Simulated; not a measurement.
# HfH2O at 12 levels of theory: results, times and hardware

HfH2O has 4 atoms, and is taken here as neutral and with spin multiplicity 3, which need not be its ground state. A run at the CCSDT(Q)/def2-TZVPP level (115 basis functions) took 6.9 min, on one NVIDIA H100 GPU and 2 threads of an AMD EPYC 7R13 (Zen 3). Every run below took under ten minutes.

Neighbour distances: Hf–O 2.43 Å, O–H 0.96 Å. Single points, run with an electronic-structure code. Settings: core potential.

| Method | Basis | Energy (hartree) | Correlation energy (hartree) | Dipole (D) | Wall time | Hardware | Notes |
| --- | --- | --- | --- | --- | --- | --- | --- |
| BLYP | def2-SVP (56 functions) | −124.20081 | – | – | 56 s | 1 thread, Arm Neoverse V1 | unrestricted |
| PBE | def2-SVP (56 functions) | −124.16728 | – | – | 75 s | 1 thread, Arm Neoverse V1 | unrestricted |
| r²SCAN | def2-SVP (56 functions) | −124.21060 | – | 4.14 | 86 s | 1 thread, Arm Neoverse V1 | unrestricted; also forces |
| HF | def2-SVP (56 functions) | −123.33287 | – | – | 7.0 s | 1 thread, Arm Neoverse V1 | unrestricted |
| B3LYP | def2-SVP (56 functions) | −124.25661 | – | – | 26 s | 1 thread, Arm Neoverse V1 | unrestricted |
| HSE06 | def2-SVP (56 functions) | −124.13319 | – | – | 27 s | 1 thread, Arm Neoverse V1 | unrestricted |
| ωB97M-V | def2-SVP (56 functions) | −124.12434 | – | 4.15 | 2.8 min | 1 thread, Arm Neoverse V1 | unrestricted; also forces |
| B2PLYP | def2-SVP (56 functions) | −123.99164 | – | – | 44 s | 1 thread, Arm Neoverse V1 | 5 frozen orbitals; unrestricted |
| RPA@PBE | def2-SVP (56 functions) | −123.73091 | −0.41954 | – | 1.7 min | 1 thread, Arm Neoverse V1 | 5 frozen orbitals; unrestricted |
| CCSD(T) | def2-SVP (56 functions) | −123.60020 | −0.27159 | – | 11 s | 1 thread, Arm Neoverse V1 | 5 frozen orbitals; restricted open-shell |
| CCSDT(Q) | def2-SVP (56 functions) | −123.60430 | −0.27143 | – | 8.9 min | 1 thread, Arm Neoverse V1 | 5 frozen orbitals; unrestricted |
| CCSDT(Q) | def2-TZVPP (115 functions) | −123.78411 | −0.35290 | – | 6.9 min | 1 × NVIDIA H100 + 2 threads, AMD EPYC 7R13 (Zen 3) | 5 frozen orbitals; restricted open-shell |

No ratio to PBE/def2-SVP is drawn for the higher levels, because of different hardware or settings or searches for a lower state. ⟨S²⟩ of the unrestricted determinant reaches 2.17, against 2.00 for a pure spin state.

Another geometry was used too. Neighbour distances: Hf–O 2.30 Å, O–H 0.96 Å. The geometry need not be a minimum. Single points, computed with an electronic-structure code. Settings: def2-SVP (56 functions); core potential. Each one ran with 1 thread of an Arm Neoverse V1.

| Method | Energy (hartree) | Correlation energy (hartree) | Wall time | Notes |
| --- | --- | --- | --- | --- |
| PBE | −124.16816 | – | 62 s | unrestricted |
| MP2 | −123.57474 | −0.24707 | 14 s | 5 frozen orbitals; restricted open-shell; density fitting; also forces |

No cost ratio is given, since the runs differ in settings.

The CCSDT(Q)/def2-TZVPP run was launched with `dft run in.yaml --threads 2 --pin off --events-out ev --progress --plain --max-ram 24576MiB --backend cuda --devices 0, --max-vram 18GiB`.

Each time is the wall time of a single run on a host shared with other jobs, which makes it rough. Other jobs may have used the GPU too. The program was a development build of December 2026, and later builds may differ in speed. Unless noted, its times include a search for a lower state from other starts. Results belong to these settings; their convergence is not shown here.
